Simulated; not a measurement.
# How long does HSE06 take for C2H6GaO?

C2H6GaO (SMILES [CH2][Ga]([CH3])[OH]) has 10 atoms, and is taken here as neutral and with spin multiplicity 4, which need not be its ground state. A run at the HSE06/cc-pVTZ-DK level (217 basis functions) finished in 77 s, on 4 threads of an Intel Xeon Platinum 8259CL (Cascade Lake). Every run below took under five minutes.

Neighbour distances: Ga–O 1.80 Å, Ga–C 1.94 to 1.95 Å, O–H 0.96 Å, C–H 1.09 Å. Single points, computed with an electronic-structure code. Hardware for each run: 4 threads of an Intel Xeon Platinum 8259CL (Cascade Lake).

| Method | Basis | Energy (hartree) | Wall time | Notes |
| --- | --- | --- | --- | --- |
| HSE06 | cc-pVTZ-DK (217 functions) | −2098.35887 | 77 s | restricted open-shell |
| r²SCAN0-D4 | aug-cc-pVTZ (335 functions) | −2079.60930 | 1.9 min | unrestricted |

No cost ratio is given, since the runs differ in settings.

The HSE06/cc-pVTZ-DK run was launched with `dft run in.yaml --threads 4 --pin off --events-out ev --progress --plain --max-ram 10444MiB`.

Times are wall-clock times, each measured once on a host shared with other jobs, which makes it rough. The program was a development build of December 2026, and later builds may differ in speed. Unless noted, its times include a search for a lower state from other starts. The results hold for the settings shown, and need not be converged.
